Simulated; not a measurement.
# Timings for GeAsH6: BLYP and PBE0

GeAsH6 has 8 atoms, and is taken here as neutral and with spin multiplicity 2. A run at the PBE0-D4/def2-SVP level (94 basis functions) took 28 s, on 8 threads of an Arm Neoverse V2. Every run below took under a minute.

Neighbour distances at the start: As–H 1.52 to 1.55 Å, Ge–H 1.56 Å. No bond of normal length joins AsH3 and GeH3, which come within 2.81 Å. Geometry optimisation, run with an electronic-structure code. Settings: def2-SVP (94 functions); unrestricted. BLYP took 7.9 s on 2 threads of an Arm Neoverse V1. Result: energy −4315.94961 hartree, dipole 0.20 D.

Another geometry was used too. Neighbour distances: As–H 1.53 to 1.81 Å, Ge–H 1.54 to 1.88 Å. The geometry need not be a minimum. Single point with forces, run with an electronic-structure code. Settings: def2-SVP (94 functions); unrestricted. PBE0-D4 took 28 s on 8 threads of an Arm Neoverse V2. Result: energy −4315.34369 hartree.

The PBE0-D4 run was launched with `dft run in.yaml --threads 8 --pin off --events-out ev --progress --plain --max-ram 19148MiB`.

Times are wall-clock times, each measured once on a shared host, where other jobs can slow it. The program was a development build of December 2026, and later builds may differ in speed. Unless noted, its times include a search for a lower state from other starts. The results hold for the settings shown, and need not be converged.
